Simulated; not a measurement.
# Timings for Ti35O71: r²SCAN and HSE06

The system is a supercell of composition Ti35O71. A run at the HSE06 level (106 atoms, 1×1×1 shifted k mesh) took 70 s, on one NVIDIA GB300 GPU and 8 threads of an Arm Neoverse V2. Every run below took under five minutes.

Cell: 106 atoms, edges of 11.311, 11.311 and 9.548 Å, angles of 90°, 11.53 Å³ per atom. Single points with forces, populations and analysis of states, run with an electronic-structure code. Settings: a 1×1×1 shifted k mesh; no spin polarisation; symmetry off. Each run used one NVIDIA GB300 GPU and 8 threads of an Arm Neoverse V2.
- r²SCAN (plane waves to 500 eV with PAW): 8.2 s; gap 0.08 eV, largest force 0.101 eV/Å
- HSE06 (plane waves to 420 eV with PAW): 70 s; gap 0.35 eV, largest force 0.565 eV/Å

No ratio is drawn from the two times, since the runs differ in settings. At one k point in this cell, the results of HSE06 may be off.

The HSE06 run was launched with `dft run in.yaml --threads 8 --pin off --max-ram 118750MiB --runs-dir r --events-out ev --progress --plain --backend cuda --devices 0,`.

Times are wall-clock times, each measured once on a host shared with other jobs, which makes it rough. Other jobs may have used the GPU too. The times of the program are those of a development build of December 2026. Gaps lie between the cell's highest filled and lowest empty level on the k mesh. Results belong to these settings; their convergence is not shown here.
